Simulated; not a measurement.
MoBi2O6 at 4 levels of theory: results, times and hardware

The system is a crystal of composition MoBi2O6. A run at the HSE06 level (18 atoms, 4×4×4 k mesh) finished in 3.6 min, on one NVIDIA H100 GPU and 2 threads of an AMD EPYC 7R13 (Zen 3).

Cell: 18 atoms, space group Cmce, edges of 8.738, 8.738 and 5.386 Å, angles of 90°, 90° and 144.2°, 13.37 Å³ per atom. Single points with forces, stress, bands on a path and fields on a grid, run with an electronic-structure code. Settings: no spin polarisation. Hardware for each run: one NVIDIA H100 GPU and 2 threads of an AMD EPYC 7R13 (Zen 3).

Method  Basis        k mesh  Gap (eV)  Pressure (GPa)  Largest force (eV/Å)  Wall time
PBE     PAW, 420 eV  6×6×6   0.29      5.1             0.352                 12 s
r²SCAN  PAW, 500 eV  6×6×6   0.46      0.0             0.004                 13 s
HSE06   PAW, 420 eV  4×4×4   1.01      −2.8            0.660                 3.6 min
PBE0    PAW, 420 eV  4×4×4   1.68      −2.9            0.678                 3.7 min

No ratio to PBE is drawn for r²SCAN, HSE06 or PBE0, since the runs differ in settings.

Starting cell: 18 atoms, space group Cmce, edges of 8.886, 8.886 and 5.431 Å, angles of 90°, 90° and 144.5°, 13.85 Å³ per atom. Relaxation of cell and atoms, run with an electronic-structure code. Settings: plane waves to 500 eV with PAW; a 4×4×4 k mesh; no spin polarisation. r²SCAN took 17 s on one NVIDIA H100 GPU and 2 threads of an AMD EPYC 7R13 (Zen 3). Result: relaxed volume 13.37 Å³/atom, gap 0.47 eV.

Each time is the wall time of a single run on a shared host, where other jobs can slow it. Other jobs may have used the GPU too. The times of the program are those of a development build of December 2026. Gaps are read on the k mesh, which can miss the band edges. Results belong to these settings; their convergence is not shown here.
